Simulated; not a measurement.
# The cost of calculations on C22H13BO9S

C22H13BO9S (SMILES O=C1O[B-]2(OC1=O)OC(=O)C(=O)O2.c1ccc([S+]2c3ccccc3Oc3ccccc32)cc1) has 46 atoms, and is taken here as neutral and with spin multiplicity 1. A run at the RPA@PBE/def2-SVP level (531 basis functions) needed 11 s, on one NVIDIA H100 GPU and 2 threads of an AMD EPYC 7R13 (Zen 3), building on an earlier run. Every run below took under a minute.

Neighbour distances include: C–S 1.77 to 1.81 Å, C–O 1.21 to 1.37 Å, B–O 1.45 to 1.50 Å, C–C 1.39 to 1.56 Å. No bond of normal length joins C4BO8 and C18H13OS, which come within 2.27 Å. Single points, computed with an electronic-structure code. Settings: no search from other starts. Each run used one NVIDIA H100 GPU and 2 threads of an AMD EPYC 7R13 (Zen 3).

| Method | Basis | Energy (hartree) | Correlation energy (hartree) | HOMO–LUMO gap (eV) | Dipole (D) | Wall time | Notes |
| --- | --- | --- | --- | --- | --- | --- | --- |
| PBE-D4 | def2-TZVP (1107 functions) | −1945.14779 | – | 2.51 | – | 9.1 s | density fitting; started from an earlier run |
| r²SCAN-D4 | def2-SVP (531 functions) | −1944.33158 | – | 2.86 | 14.57 | 9.0 s | density fitting; started from an earlier run; also forces |
| HF | 6-31G (327 functions) | −1936.02399 | – | 10.96 | – | 5.5 s |  |
| B3LYP-D4 | 6-31G (327 functions) | −1945.95293 | – | 4.85 | – | 7.5 s |  |
| HSE06-D4 | def2-SVP (531 functions) | −1943.27272 | – | 4.09 | – | 7.5 s | density fitting; started from an earlier run |
| PBE0-D4 | def2-TZVP (1107 functions) | −1945.19187 | – | 4.86 | – | 8.5 s | density fitting; started from an earlier run |
| PBE-QIDH | def2-SVP (531 functions) | −1942.52962 | – | – | – | 9.5 s | 37 frozen orbitals; density fitting; started from an earlier run |
| MP2 | def2-SVP (531 functions) | −1940.16431 | −4.67349 | – | – | 9.5 s | 37 frozen orbitals; started from an earlier run |
| RPA@PBE | def2-SVP (531 functions) | −1942.23416 | −7.03661 | – | – | 11 s | 37 frozen orbitals; started from an earlier run |

No ratio to PBE-D4/def2-TZVP is drawn for the higher levels, because of different settings or a start from an earlier run.

The RPA@PBE/def2-SVP run was launched with `dft run in.yaml --threads 2 --pin off --events-out ev --progress --plain --max-ram 20480MiB --backend cuda --devices 0, --max-vram 18GiB`.

Each time is the wall time of a single run on a shared host, where other jobs can slow it. Other jobs may have used the GPU too. The program was a development build of December 2026, and later builds may differ in speed. Results belong to these settings; their convergence is not shown here.
